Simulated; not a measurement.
# How long does CCSD(T) take for ZrO2?

ZrO2 has 3 atoms, and is taken here with a charge of −1 and with spin multiplicity 4, which need not be its ground state. A run at the CCSD(T)/def2-TZVPPD level (136 basis functions) finished in 43 s, on 4 threads of an Arm Neoverse N1, building on an earlier run. Every run below took under a minute.

Neighbour distances: Zr–O 1.88 Å. Single points, computed with an electronic-structure code. Settings: unrestricted; core potential; started from an earlier run. Each one ran with 4 threads of an Arm Neoverse N1.

| Method | Basis | Energy (hartree) | Correlation energy (hartree) | Wall time | Notes |
| --- | --- | --- | --- | --- | --- |
| PBE-D4 | def2-TZVPD (120 functions) | −197.45653 | – | 3.0 s | no search from other starts |
| r²SCAN-D4 | def2-TZVPD (120 functions) | −197.53733 | – | 10 s | no search from other starts |
| HF | def2-TZVPD (120 functions) | −196.32911 | – | 3.3 s | no search from other starts |
| PBE0-D4 | def2-TZVPD (120 functions) | −197.40076 | – | 8.5 s |  |
| r²SCANh-D4 | def2-TZVPD (120 functions) | −197.50412 | – | 11 s | no search from other starts |
| ωB97X-V | def2-TZVPD (120 functions) | −197.46666 | – | 24 s | no search from other starts |
| B2PLYP | def2-TZVPD (120 functions) | −197.38636 | – | 25 s | 2 frozen orbitals; no search from other starts |
| MP2 | def2-TZVPD (120 functions) | −197.06768 | −0.73857 | 2.7 s | 2 frozen orbitals; no search from other starts |
| RPA@PBE | def2-TZVPD (120 functions) | −197.41632 | −1.17860 | 3.7 s | 2 frozen orbitals; no search from other starts |
| CCSD(T) | def2-TZVPPD (136 functions) | −197.15192 | −0.81809 | 43 s | 2 frozen orbitals; no search from other starts |

No ratio to PBE-D4/def2-TZVPD is drawn for the higher levels, because of different settings or a start from an earlier run. The highest filled level lies above zero in at least one run, where the extra charge is then held only by the finite basis. The T1 diagnostic reaches 0.065, so coupled cluster is less dependable here than usual.

The CCSD(T)/def2-TZVPPD run was launched with `dft run in.yaml --threads 4 --pin off --events-out ev --progress --plain --max-ram 3916MiB`.

Times are wall-clock times, each measured once on a host shared with other jobs, which makes it rough. The times of the program are those of a development build of December 2026. Unless noted, its times include a search for a lower state from other starts. The results hold for the settings shown, and need not be converged.
